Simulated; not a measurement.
# The cost of calculations on Hf31O63F

The system is a supercell of composition Hf31O63F. A run at the r²SCAN level (95 atoms, 1×1×1 k mesh) took 10 s, on one NVIDIA H100 GPU and 4 threads of an AMD EPYC 7R13 (Zen 3).

Cell: 95 atoms, edges of 10.589, 11.438 and 10.203 Å, angles of 90°, 90° and 62.4°, 11.53 Å³ per atom. Single points with forces, computed with an electronic-structure code. Settings: a 1×1×1 k mesh; spin-polarised; total moment held. Each one ran with one NVIDIA H100 GPU and 4 threads of an AMD EPYC 7R13 (Zen 3).

| Method | Basis | Gap (eV) | Largest force (eV/Å) | Net moment (μB) | Wall time | Notes |
| --- | --- | --- | --- | --- | --- | --- |
| PBE | PAW (an earlier set), 420 eV | 0.12 | 0.017 | 1.00 | 5.3 s | started from an earlier run |
| r²SCAN | PAW (an earlier set), 500 eV | 0.24 | 0.381 | 1.00 | 10 s |  |

No cost ratio is given, since the runs differ in settings.

Times are wall-clock times, each measured once on a host shared with other jobs, which makes it rough. Other jobs may have used the GPU too. The times of the program are those of a development build of December 2026. With spin, its times can include a search for a lower state. Gaps lie between the cell's highest filled and lowest empty level on the k mesh. Results belong to these settings; their convergence is not shown here.
